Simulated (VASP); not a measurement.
# How long does r²SCAN take for TmCl2?

The system is a crystal of composition TmCl2. A run at the r²SCAN+U level (3 atoms, 6×6×6 k mesh) finished in 8.2 min in VASP, with 1 MPI rank on an Intel Xeon Platinum 8488C (Sapphire Rapids).

Cell: 3 atoms, space group Fm-3m, edges of 4.813 Å, angles of 60°, 26.28 Å³ per atom. Single points, computed with VASP 6.6.1. Settings: plane waves to 600 eV with PAW (Cl, Tm).
- LDA+U (5×5×5 mesh; U = 2 eV on Tm; no spin polarisation): 39 s with 1 MPI rank on an Intel Xeon Platinum 8488C (Sapphire Rapids); no gap, pressure −5.1 GPa
- PBE (7×7×7 mesh; spin-polarised; also populations): 6.5 min with 1 MPI rank on an AMD EPYC 7R13 (Zen 3); gap 0.17 eV, pressure −0.5 GPa, net moment 1.00 μB

No cost ratio is given, since the runs differ in hardware and settings.

Another cell: 3 atoms, space group Fm-3m, edges of 4.723 Å, angles of 60°, 24.83 Å³ per atom. Single point with populations, run with VASP 6.6.1. Settings: plane waves to 800 eV with PAW (Cl, Tm); a 6×6×6 k mesh; spin-polarised. r²SCAN+U (U = 6.96 eV on Tm) took 8.2 min with 1 MPI rank on an Intel Xeon Platinum 8488C (Sapphire Rapids). Result: gap 2.48 eV, pressure 1.0 GPa, net moment 1.00 μB.

The time of r²SCAN+U includes a first step with PBE, which took 3.2 min.

Each step of the r²SCAN+U run was launched with `mpirun -np 1 vasp_std > vasp.out`.

Each time is the wall time of a single run on a host shared with other jobs, which makes it rough. Gaps are read on the k mesh, which can miss the band edges. Some runs may not have reached the lowest state. The results hold for the settings shown, and need not be converged.
